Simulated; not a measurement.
# What r²SCAN and CCSD(T) cost for C2H10ClNSi2

C2H10ClNSi2 (SMILES CCN([SiH3])[SiH2]Cl) has 16 atoms, and is taken here as neutral and with spin multiplicity 1. A run at the CCSD(T)/def2-SVP level (146 basis functions) took 24 s, on 4 threads of an Arm Neoverse V1. Every run below took under a minute.

Neighbour distances include: Si–Cl 2.10 Å, Si–N 1.74 to 1.77 Å, C–N 1.48 Å, C–C 1.53 Å. Single points, run with an electronic-structure code. Hardware for each run: 4 threads of an Arm Neoverse V1.
- MP2 (def2-TZVPP, 359 functions; 18 frozen orbitals): 11 s; energy −1174.55988 hartree, correlation energy −1.00459 hartree
- CCSD(T) (def2-SVP, 146 functions; 18 frozen orbitals): 24 s; energy −1173.93604 hartree, correlation energy −0.89742 hartree

No ratio is drawn from the two times, since the runs differ in settings.

Another geometry was used too. Neighbour distances include: Si–Cl 2.02 Å, Si–N 1.73 to 1.74 Å, C–N 1.45 Å, C–C 1.52 Å. Single point, run with an electronic-structure code. Settings: def2-SVP (146 functions); no search from other starts. r²SCAN-D4 took 2.4 s on 4 threads of an Arm Neoverse V1. Result: energy −1175.65709 hartree.

The CCSD(T)/def2-SVP run was launched with `dft run input.yaml --threads 4 --pin off --max-ram 7830MiB --events-out events.jsonl --progress --plain --runs-dir runs`.

Times are wall-clock times, each measured once on a shared host, where other jobs can slow it. The times of the program are those of a development build of December 2026. Unless noted, its times include a search for a lower state from other starts. Results belong to these settings; their convergence is not shown here.
